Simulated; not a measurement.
CH4FNO3: results and run times by method

CH4FNO3 (SMILES NOC(O)(O)F) has 10 atoms, and is taken here as neutral and with spin multiplicity 1. A run at the CCSD(T)/def2-SVP level (104 basis functions) needed 14 s, on 2 threads of an Arm Neoverse V2. Every run below took under a minute.

Neighbour distances include: C–F 1.38 Å, N–O 1.45 Å, C–O 1.36 to 1.39 Å, O–H 0.96 Å. Single points, run with an electronic-structure code. Hardware for each run: 2 threads of an Arm Neoverse V2.

Method   Basis                       Energy (hartree)  Correlation energy (hartree)  HOMO–LUMO gap (eV)  Dipole (D)  Wall time  Notes
PBE0     def2-SVPD (164 functions)   −420.02065        –                             8.29                2.10        4.5 s      also forces
MP2      def2-TZVPP (242 functions)  −420.14553        −1.33505                      –                   –           5.1 s      6 frozen orbitals
CCSD(T)  def2-SVP (104 functions)    −419.39172        −1.09509                      –                   –           14 s       6 frozen orbitals

No ratio to PBE0/def2-SVPD is drawn for MP2/def2-TZVPP or CCSD(T)/def2-SVP, since the runs differ in settings.

Another geometry was used too. Neighbour distances include: C–F 1.42 Å, N–O 1.44 Å, C–O 1.34 to 1.37 Å, O–H 0.97 Å. Single point, run with an electronic-structure code. Settings: def2-SVP (104 functions); no search from other starts. r²SCAN-D4 took 1.6 s on 2 threads of an Arm Neoverse V2. Result: energy −420.21708 hartree.

The CCSD(T)/def2-SVP run was launched with:
    dft run input.yaml --threads 2 --pin off --max-ram 4350MiB --events-out events.jsonl --progress --plain --runs-dir runs

Times are wall-clock times, each measured once on a host shared with other jobs, which makes it rough. The program was a development build of December 2026, and later builds may differ in speed. Unless noted, its times include a search for a lower state from other starts. Results belong to these settings; their convergence is not shown here.
